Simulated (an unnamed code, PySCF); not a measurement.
# C4H7N at 3 levels of theory: results, times and hardware

C4H7N (SMILES C=CC1CN1) has 12 atoms, and is taken here as neutral and with spin multiplicity 1.

Neighbour distances: C–N 1.44 to 1.45 Å, C–C 1.32 to 1.49 Å, N–H 1.01 Å, C–H 1.08 to 1.09 Å. Single points, computed with the unnamed code. Each one ran with 4 threads of an AMD EPYC 9R14 (Zen 4).

| Method | Basis | Energy (hartree) | Wall time | Notes |
| --- | --- | --- | --- | --- |
| r²SCAN-D4 | def2-SVP (105 functions) | −211.03196 | 0.68 s | no search from other starts |
| HF | STO-3G (32 functions) | −207.33519 | 0.12 s |  |

No cost ratio is given, since the runs differ in settings.

Another geometry was used too. Neighbour distances: C–N 1.44 to 1.45 Å, C–C 1.32 to 1.49 Å, N–H 1.02 Å, C–H 1.08 Å. TDDFT calculation with polarisability, computed with PySCF 2.14.0 (with in-house routines). Settings: def2-SVPD (156 functions); density fitting; PBE0 (6 singlets and 2 triplets). Result: lowest singlet excitation 5.58 eV, HOMO–LUMO gap 6.55 eV.

The r²SCAN-D4/def2-SVP run was launched with `dft run input.yaml --threads 4 --pin off --max-ram 8700MiB --events-out events.jsonl --progress --plain --runs-dir runs`.

Times are wall-clock times, each measured once on a shared host, where other jobs can slow it. The times of the unnamed code are those of a development build of December 2026. Unless noted, its times include a search for a lower state from other starts. Results belong to these settings; their convergence is not shown here.
